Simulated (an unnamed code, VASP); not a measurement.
Timings for Al3Sb2P: PBE, HSE06 and more

The system is a crystal of composition Al3Sb2P. A run at the HSE06 level (6 atoms, 6×6×6 k mesh) needed 5.9 min in the unnamed code, on 4 threads of an Arm Neoverse V2.

Cell: 6 atoms, space group I-4m2, edges of 9.394 Å, angles of 154.2°, 154.2° and 36.9°, 26.19 Å³ per atom. Single points with forces, stress and bands on a path, computed with the unnamed code. Settings: no spin polarisation. Each run used 4 threads of an Arm Neoverse V2.

Method  Basis        k mesh  Gap (eV)  Pressure (GPa)  Largest force (eV/Å)  Wall time  Notes
PBE     PAW, 420 eV  8×8×8   0.88      1.3             0.063                 10 s
r²SCAN  PAW, 500 eV  8×8×8   1.22      0.0             0.000                 19 s       also fields on a grid
HSE06   PAW, 420 eV  6×6×6   1.48      −0.2            0.010                 5.9 min
PBE0    PAW, 420 eV  6×6×6   2.11      −0.3            0.013                 5.9 min

No ratio to PBE is drawn for r²SCAN, HSE06 or PBE0, since the runs differ in settings.

Starting cell: 6 atoms, space group I-4m2, edges of 9.457 Å, angles of 154.2°, 154.2° and 36.9°, 26.73 Å³ per atom. Relaxation of cell and atoms, run with VASP 6.6.1. Settings: plane waves to 550 eV with PAW (Al, P, Sb); an 8×8×8 k mesh; no spin polarisation; r²SCAN. Result: relaxed volume 26.23 Å³/atom, gap 1.19 eV.

r²SCAN includes a first relaxation with PBE.

The HSE06 run was launched with:
    dft run input.yaml --threads 4 --pin off --max-ram 6451MiB --backend cpu --events-out ev --progress --plain --runs-dir out

Each time is the wall time of a single run on a shared host, where other jobs can slow it. The unnamed code was a development build of December 2026, and later builds may differ in speed. Gaps are read on the k mesh, which can miss the band edges. The results hold for the settings shown, and need not be converged.
